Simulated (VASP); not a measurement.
# Timings for MgCu: LDA, r²SCAN and more

The system is a periodic cell of composition MgCu. A run at the r²SCAN level (4 atoms, 10×12×10 k mesh) needed 15 min in VASP, with 1 MPI rank on an Intel Xeon.

Cell: 4 atoms, edges of 4.441, 3.186 and 4.442 Å, angles of 90°, 15.71 Å³ per atom. Single points with forces and stress, computed with VASP 6.6.1. Settings: no spin polarisation. Each run used 1 MPI rank on an Intel Xeon.

| Method | Basis | k mesh | Gap (eV) | Pressure (GPa) | Largest force (eV/Å) | Wall time |
| --- | --- | --- | --- | --- | --- | --- |
| LDA | PAW (Cu, Mg), 600 eV | 6×8×6 | none | −6.7 | 0.006 | 58 s |
| PBEsol | PAW (Cu, Mg), 600 eV | 10×12×10 | none | −3.3 | 0.004 | 2.4 min |
| r²SCAN | PAW (Cu, Mg), 660 eV | 10×12×10 | none | −2.6 | 0.005 | 15 min |

No ratio to LDA is drawn for r²SCAN, since the runs differ in settings. The time of r²SCAN includes a first step with PBE, which took 4.2 min.

Each step of the r²SCAN run was launched with `mpirun -np 1 vasp_std > vasp.out`.

Each time is the wall time of a single run on a host shared with other jobs, which makes it rough. Results belong to these settings; their convergence is not shown here.
